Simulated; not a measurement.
# Timings for Au2TeS3: PBE and r²SCAN

The system is a crystal of composition Au2TeS3. A run at the r²SCAN level (6 atoms, 6×10×6 k mesh) needed 2.9 min, on 1 thread of an Arm Neoverse V1. Every run below took under ten minutes.

Cell: 6 atoms, space group Pm, edges of 6.151, 3.601 and 7.417 Å, angles of 90°, 115.9° and 90°, 24.62 Å³ per atom. Single points with forces and stress, run with an electronic-structure code. Settings: a 6×10×6 k mesh; no spin polarisation. Each run used 1 thread of an Arm Neoverse V1.
- PBE (plane waves to 420 eV with PAW; also bands on a path, DOS, Bader charges, populations and fields on a grid): 7.1 min; no gap, pressure 0.0 GPa, largest force 0.010 eV/Å
- r²SCAN (plane waves to 500 eV with PAW): 2.9 min; no gap, pressure −1.8 GPa, largest force 0.301 eV/Å

No ratio is drawn from the two times, since the runs differ in settings.

The r²SCAN run was launched with `dft run input.yaml --threads 1 --pin off --max-ram 2560MiB --backend cpu --events-out ev --progress --plain --runs-dir out`.

Each time is the wall time of a single run on a shared host, where other jobs can slow it. The program was a development build of December 2026, and later builds may differ in speed. The results hold for the settings shown, and need not be converged.
